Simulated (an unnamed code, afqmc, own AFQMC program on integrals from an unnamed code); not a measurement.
# What PBE and CCSDT(Q) cost for TiO

TiO has 2 atoms, and is taken here with a charge of +1 and with spin multiplicity 2. A run at the CCSDT(Q)/def2-TZVPP level (95 basis functions) finished in 34 s in the unnamed code, on one NVIDIA H100 GPU and 2 threads of an AMD EPYC 7R13 (Zen 3).

Neighbour distances: Ti–O 1.58 Å. Single points, run with the unnamed code.

| Method | Basis | Energy (hartree) | Correlation energy (hartree) | Wall time | Hardware | Notes |
| --- | --- | --- | --- | --- | --- | --- |
| PBE | def2-TZVPP (95 functions) | −924.16250 | – | 3.2 s | 1 × NVIDIA H100 + 2 threads, AMD EPYC 7R13 (Zen 3) | unrestricted |
| r²SCAN | def2-TZVPP (95 functions) | −924.38825 | – | 12 s | 1 thread, AMD EPYC 7R13 (Zen 3) | unrestricted |
| HF | def2-TZVPP (95 functions) | −923.06272 | – | 9.5 s | 1 thread, AMD EPYC 7R13 (Zen 3) | unrestricted |
| B3LYP | def2-TZVPP (95 functions) | −924.46265 | – | 5.0 s | 1 × NVIDIA H100 + 2 threads, AMD EPYC 7R13 (Zen 3) | unrestricted |
| r²SCAN0 | def2-TZVPP (95 functions) | −924.33990 | – | 4.3 s | 1 × NVIDIA H100 + 2 threads, AMD EPYC 7R13 (Zen 3) | unrestricted |
| ωB97M-V | def2-TZVPP (95 functions) | −924.37123 | – | 11 s | 1 thread, AMD EPYC 7R13 (Zen 3) | unrestricted |
| B2PLYP | def2-TZVPP (95 functions) | −924.17134 | – | 7.5 s | 1 × NVIDIA H100 + 2 threads, AMD EPYC 7R13 (Zen 3) | 10 frozen orbitals; unrestricted |
| RPA@PBE | def2-TZVPP (95 functions) | −923.54904 | −0.54071 | 7.5 s | 1 × NVIDIA H100 + 2 threads, AMD EPYC 7R13 (Zen 3) | 10 frozen orbitals; unrestricted |
| CCSD(T) | def2-TZVPP (95 functions) | −923.41990 | −0.35717 | 16 s | 1 × NVIDIA H100 + 2 threads, AMD EPYC 7R13 (Zen 3) | 10 frozen orbitals; unrestricted |
| CCSD(T) | def2-QZVPP (150 functions) | −923.45796 | −0.37604 | 38 s | 1 × NVIDIA H100 + 2 threads, AMD EPYC 7R13 (Zen 3) | 10 frozen orbitals; unrestricted |
| CCSDT(Q) | def2-TZVPP (95 functions) | −923.42650 | −0.36378 | 34 s | 1 × NVIDIA H100 + 2 threads, AMD EPYC 7R13 (Zen 3) | 10 frozen orbitals; unrestricted |
| CCSDTQ | def2-SVP (45 functions) | −923.15923 | −0.30953 | 87 s | 1 × NVIDIA H100 + 2 threads, AMD EPYC 7R13 (Zen 3) | 10 frozen orbitals; restricted open-shell |

No ratio to PBE/def2-TZVPP is drawn for the higher levels, because of different hardware or settings or searches for a lower state. ⟨S²⟩ of the unrestricted determinant reaches 1.01, against 0.75 for a pure spin state. CCSDT(Q)/def2-TZVPP lies 6.60 millihartree below CCSD(T)/def2-TZVPP. The T1 diagnostic reaches 0.087, so coupled cluster is less dependable here than usual. A busy host probably lengthened the runs of r²SCAN0/def2-TZVPP and RPA@PBE/def2-TZVPP.

The geometry is the same as above. Single point, computed with afqmc (an in-house AFQMC program). Settings: def2-TZVPP (95 functions); unrestricted; 9 correlated electrons; integrals made beforehand. AFQMC/CISD (phaseless, with the CISD trial state; statistical error 0.39 millihartree) result: energy −923.42290 hartree.

Another geometry was used too. Neighbour distances: Ti–O 1.84 Å. Single points, run with the unnamed code. Settings: def2-SVP (45 functions); unrestricted. Hardware for each run: 1 thread of an Arm Neoverse V1.

| Method | Energy (hartree) | Correlation energy (hartree) | Wall time | Notes |
| --- | --- | --- | --- | --- |
| PBE | −923.91494 | – | 11 s |  |
| MP2 | −923.17601 | −0.31303 | 9.0 s | 6 frozen orbitals |

No cost ratio is given, because of searches for a lower state. ⟨S²⟩ of the unrestricted determinant reaches 1.68, against 0.75 for a pure spin state.

The CCSDT(Q)/def2-TZVPP run was launched with `dft run in.yaml --threads 2 --pin off --events-out ev --progress --plain --max-ram 16896MiB --backend cuda --devices 0, --max-vram 18GiB`.

Each time is the wall time of a single run on a host shared with other jobs, which makes it rough. Other jobs may have used the GPU too. The times of the unnamed code are those of a development build of December 2026. Unless noted, its times include a search for a lower state from other starts. Results belong to these settings; their convergence is not shown here.
